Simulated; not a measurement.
# Timings for AuSi2PNH6F3: LDA, CCSD(T) and more

AuSi2PNH6F3 (SMILES F[P+](F)(F)[Au-][N]([SiH3])[SiH3]) has 14 atoms, and is taken here as neutral and with spin multiplicity 1. A run at the CCSD(T)/def2-TZVPP level (390 basis functions) needed 25 s, on one NVIDIA H100 GPU and 4 threads of an AMD EPYC 7R13 (Zen 3). Every run below took under a minute.

Neighbour distances include: Au–P 2.17 Å, Au–N 1.99 Å, P–F 1.54 Å, Si–N 1.72 Å. Single points, run with an electronic-structure code. Hardware for each run: one NVIDIA H100 GPU and 4 threads of an AMD EPYC 7R13 (Zen 3).

| Method | Basis | Energy (hartree) | Correlation energy (hartree) | HOMO–LUMO gap (eV) | Dipole (D) | Wall time | Notes |
| --- | --- | --- | --- | --- | --- | --- | --- |
| LDA | def2-TZVPP (390 functions) | −1408.22328 | – | 3.18 | – | 1.9 s | core potential |
| BLYP-D4 | def2-TZVPP (390 functions) | −1414.30850 | – | 3.30 | – | 2.2 s | core potential |
| B97M-V | def2-TZVPP (390 functions) | −1413.98151 | – | 3.72 | – | 2.9 s | core potential |
| r²SCAN-D4 | def2-TZVPP (390 functions) | −1414.19201 | – | 3.74 | 3.63 | 2.6 s | core potential; also forces |
| HF | ANO-RCC-VTZP (390 functions) | −20289.46171 | – | – | 4.27 | 16 s | also forces |
| CAM-B3LYP-D4 | def2-TZVPP (390 functions) | −1414.25100 | – | 7.40 | – | 2.2 s | core potential |
| HSE06-D4 | def2-TZVPP (390 functions) | −1413.59589 | – | 4.46 | – | 2.3 s | core potential |
| PBE0-D4 | def2-TZVPP (390 functions) | −1413.63167 | – | 5.21 | – | 2.1 s | core potential |
| B2PLYP | def2-TZVPP (390 functions) | −1413.65160 | – | – | – | 2.9 s | 19 frozen orbitals; core potential |
| MP2 | def2-QZVPP (706 functions) | −1412.29810 | −2.21767 | – | – | 4.1 s | 19 frozen orbitals; core potential |
| RPA@PBE | def2-TZVPP (390 functions) | −1412.89977 | −3.00258 | – | – | 3.3 s | 19 frozen orbitals; core potential |
| CCSD(T) | def2-TZVPP (390 functions) | −1412.10751 | −2.07616 | – | – | 25 s | 19 frozen orbitals; core potential |

No ratio to LDA/def2-TZVPP is drawn for the higher levels, because of different settings or a GPU on a shared host.

The CCSD(T)/def2-TZVPP run was launched with `dft run in.yaml --threads 4 --pin off --events-out ev --progress --plain --max-ram 41984MiB --backend cuda --devices 0, --max-vram 37GiB`.

Times are wall-clock times, each measured once on a shared host, where other jobs can slow it. Other jobs may have used the GPU too. The program was a development build of December 2026, and later builds may differ in speed. Unless noted, its times include a search for a lower state from other starts. Results belong to these settings; their convergence is not shown here.
